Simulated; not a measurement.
# What PBE and HSE06 cost for In15GaO23

The system is a supercell of composition In15GaO23. A run at the HSE06 level (39 atoms, 1×1×1 shifted k mesh) took 11 s, on one NVIDIA H100 GPU and 2 threads of an AMD EPYC 7R13 (Zen 3).

Cell: 39 atoms, edges of 8.910 Å, angles of 109.5°, 13.96 Å³ per atom. Single points with forces, computed with an electronic-structure code. Settings: no spin polarisation. Each run used one NVIDIA H100 GPU and 2 threads of an AMD EPYC 7R13 (Zen 3).

| Method | Basis | k mesh | Gap (eV) | Largest force (eV/Å) | Wall time |
| --- | --- | --- | --- | --- | --- |
| LDA | PAW (an earlier set), 420 eV | 1×1×1 shifted | 1.44 | 0.350 | 2.1 s |
| PBE | PAW (an earlier set), 420 eV | 2×2×2 shifted | 1.11 | 0.713 | 3.8 s |
| r²SCAN | PAW (an earlier set), 500 eV | 1×1×1 shifted | 1.86 | 0.202 | 2.8 s |
| HSE06 | PAW (an earlier set), 420 eV | 1×1×1 shifted | 2.43 | 0.254 | 11 s |

No ratio to PBE is drawn for r²SCAN or HSE06, since the runs differ in settings. From LDA to HSE06 the gap goes from 1.44 to 2.43 eV.

Each time is the wall time of a single run on a host shared with other jobs, which makes it rough. Other jobs may have used the GPU too. The program was a development build of December 2026, and later builds may differ in speed. Gaps lie between the cell's highest filled and lowest empty level on the k mesh. The 1×1×1 mesh is coarse, and a denser one would cost more. Results belong to these settings; their convergence is not shown here.
